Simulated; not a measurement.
# NbAl31N32 at 5 levels of theory: results, times and hardware

The system is a supercell of composition NbAl31N32 with a charge of +2 per cell. A run at the HSE06 level (64 atoms, 1×1×1 shifted k mesh) took 7.3 s, on one NVIDIA GB200 GPU and 8 threads of an Arm Neoverse V2. Every run below took under a minute.

Cell: 64 atoms, edges of 8.755 Å, angles of 90°, 10.49 Å³ per atom. Single points with forces, populations and analysis of states, run with an electronic-structure code. Settings: a 1×1×1 shifted k mesh; no spin polarisation; symmetry off.

| Method | Basis | Gap (eV) | Largest force (eV/Å) | Wall time | Hardware |
| --- | --- | --- | --- | --- | --- |
| LDA | PAW, 420 eV | 3.23 | 0.073 | 12 s | 1 × NVIDIA H100 + 2 threads, AMD EPYC 7R13 (Zen 3) |
| PBE | PAW, 420 eV | 3.31 | 0.154 | 15 s | 1 × NVIDIA H100 + 2 threads, AMD EPYC 7R13 (Zen 3) |
| r²SCAN | PAW, 500 eV | 3.70 | 0.135 | 2.6 s | 1 × NVIDIA GB200 + 8 threads, Arm Neoverse V2 |
| HSE06 | PAW, 420 eV | 4.61 | 0.223 | 7.3 s | 1 × NVIDIA GB200 + 8 threads, Arm Neoverse V2 |
| PBE0 | PAW, 420 eV | 5.38 | 0.231 | 35 s | 1 × NVIDIA H100 + 2 threads, AMD EPYC 7R13 (Zen 3) |

No ratio to PBE is drawn for r²SCAN, HSE06 or PBE0, because of different hardware or settings or a GPU on a shared host. The gap is 1.30 eV wider with HSE06 than with PBE.

The HSE06 run was launched with `dft run in.yaml --threads 8 --pin off --max-ram 118750MiB --runs-dir r --events-out ev --progress --plain --backend cuda --devices 0, --max-vram 170GiB`.

Times are wall-clock times, each measured once on a host shared with other jobs, which makes it rough. Other jobs may have used the GPU too. The times of the program are those of a development build of December 2026. Gaps lie between the cell's highest filled and lowest empty level on the k mesh. The 1×1×1 mesh is coarse, and a denser one would cost more. The results hold for the settings shown, and need not be converged.
